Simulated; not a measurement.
# What PBEsol and r²SCAN cost for Si13C3

The system is a periodic cell of composition Si13C3. A run at the r²SCAN level (64 atoms, 1×1×1 shifted k mesh) took 7.2 s, on one NVIDIA H100 GPU and 4 threads of an AMD EPYC 7R13 (Zen 3). Every run below took under a minute.

Cell: 64 atoms, space group P1, edges of 10.067 Å, angles of 90°, 15.94 Å³ per atom. Single point with forces, populations, fields on a grid and analysis of states, computed with an electronic-structure code. Settings: plane waves to 500 eV with PAW; a 1×1×1 shifted k mesh; no spin polarisation; symmetry off. r²SCAN took 7.2 s on one NVIDIA H100 GPU and 4 threads of an AMD EPYC 7R13 (Zen 3). Result: gap 0.65 eV, largest force 0.478 eV/Å.

Starting cell: 64 atoms, space group P1, edges of 10.152 Å, angles of 90°, 16.35 Å³ per atom. Relaxation of the atoms and part of the cell, computed with an electronic-structure code. Further output: populations. Settings: plane waves to 420 eV with PAW; a 1×1×1 shifted k mesh; no spin polarisation; symmetry off. PBEsol took 20 s on one NVIDIA H100 GPU and 4 threads of an AMD EPYC 7R13 (Zen 3). Result: relaxed volume 15.94 Å³/atom, gap 0.45 eV.

The r²SCAN run was launched with `dft run in.yaml --threads 4 --pin off --max-ram 42750MiB --runs-dir r --events-out ev --progress --plain --backend cuda --devices 0, --max-vram 37GiB`.

Times are wall-clock times, each measured once on a shared host, where other jobs can slow it. Other jobs may have used the GPU too. The program was a development build of December 2026, and later builds may differ in speed. Gaps are read on the k mesh, which can miss the band edges. Results belong to these settings; their convergence is not shown here.
